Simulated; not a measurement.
# How long does CCSD(T) take for AlNH3S?

AlNH3S has 6 atoms, and is taken here as neutral and with spin multiplicity 2. A run at the CCSD(T)/def2-TZVPP level (157 basis functions) took 69 s, on 2 threads of an Arm Neoverse V1. Every run below took under five minutes.

Neighbour distances: Al–S 2.19 Å, Al–N 1.76 Å, Al–H 1.58 Å, N–H 1.01 Å. Single points, run with an electronic-structure code. Settings: def2-TZVPP (157 functions); unrestricted. Each one ran with 2 threads of an Arm Neoverse V1.
- PBE-D4: 11 s; energy −696.87963 hartree
- r²SCAN-D4: 23 s; energy −697.17330 hartree
- B3LYP-D4: 11 s; energy −697.30826 hartree
- PBE0-D4: 11 s; energy −696.94012 hartree
- ωB97M-V: 38 s; energy −697.19417 hartree
- CCSD(T) (11 frozen orbitals): 69 s; energy −696.24115 hartree, correlation energy −0.48902 hartree

No ratio to PBE-D4 is drawn for the higher levels, because of different settings or searches for a lower state.

The CCSD(T) run was launched with `dft run in.yaml --threads 2 --pin off --events-out ev --progress --plain --max-ram 4352MiB`.

Each time is the wall time of a single run on a host shared with other jobs, which makes it rough. The times of the program are those of a development build of December 2026. Unless noted, its times include a search for a lower state from other starts. The results hold for the settings shown, and need not be converged.
